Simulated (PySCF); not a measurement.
# The cost of calculations on TmBr2

TmBr2 has 3 atoms, and is taken here as neutral and with spin multiplicity 1. A run at the CAM-B3LYP level (95 basis functions) took 5.7 s in PySCF, on 2 threads of an Arm Neoverse V2, building on an earlier run.

Neighbour distances: Tm–Br 2.73 Å. Single points with forces, computed with PySCF 2.14.0. Settings: Tm lcecp-0-SVP with ECP59, Br def2-SVP (95 functions); density fitting; 13 f electrons in the core, outside the multiplicity; started from an earlier run. Each run used 2 threads of an Arm Neoverse V2.

| Method | Energy (hartree) | HOMO–LUMO gap (eV) | Dipole (D) | Wall time |
| --- | --- | --- | --- | --- |
| CAM-B3LYP | −5180.54928 | 7.05 | 0.16 | 5.7 s |
| TPSSh | −5180.16949 | 4.33 | 0.16 | 4.4 s |

No ratio is drawn from the two times, because of a start from an earlier run.

The CAM-B3LYP run was launched with `OMP_NUM_THREADS=2 python run.py`.

Each time is the wall time of a single run on a host shared with other jobs, which makes it rough. Results belong to these settings; their convergence is not shown here.
